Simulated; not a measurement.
The cost of calculations on C3H11NO2Si

C3H11NO2Si has 18 atoms, and is taken here as neutral and with spin multiplicity 1. A geometry optimisation at the PBE0-D4/STO-3G level (50 basis functions) needed 3.5 min, on 1 thread of an Arm Neoverse V1. Every run below took under ten minutes.

Neighbour distances at the start include: Si–O 1.68 Å, Si–N 1.82 Å, Si–C 1.87 Å, C–O 1.42 Å. Geometry optimisations, computed with an electronic-structure code. Settings: STO-3G (50 functions).

Method  Energy (hartree)  Dipole (D)  Wall time  Hardware
PBE-D4  −607.56215        1.61        2.2 min    1 thread, Arm Neoverse V2
r²SCAN  −607.94540        1.60        6.9 min    1 thread, Intel Xeon at 2.5 GHz (Skylake/Cascade Lake)

No cost ratio is given, since the runs differ in hardware.

Neighbour distances at the start include: Si–O 1.68 Å, Si–N 1.82 Å, Si–C 1.87 Å, C–O 1.42 Å. Geometry optimisation, run with an electronic-structure code. Settings: STO-3G (50 functions). PBE0-D4 took 3.5 min on 1 thread of an Arm Neoverse V1. Result: energy −607.67422 hartree, dipole 1.65 D.

The PBE0-D4 run was launched with:
    dft run input.yaml --threads 1 --pin off --max-ram 2048MiB --backend cpu --events-out ev --progress --plain --runs-dir out

Times are wall-clock times, each measured once on a shared host, where other jobs can slow it. The times of the program are those of a development build of December 2026. Unless noted, its times include a search for a lower state from other starts. Results belong to these settings; their convergence is not shown here.
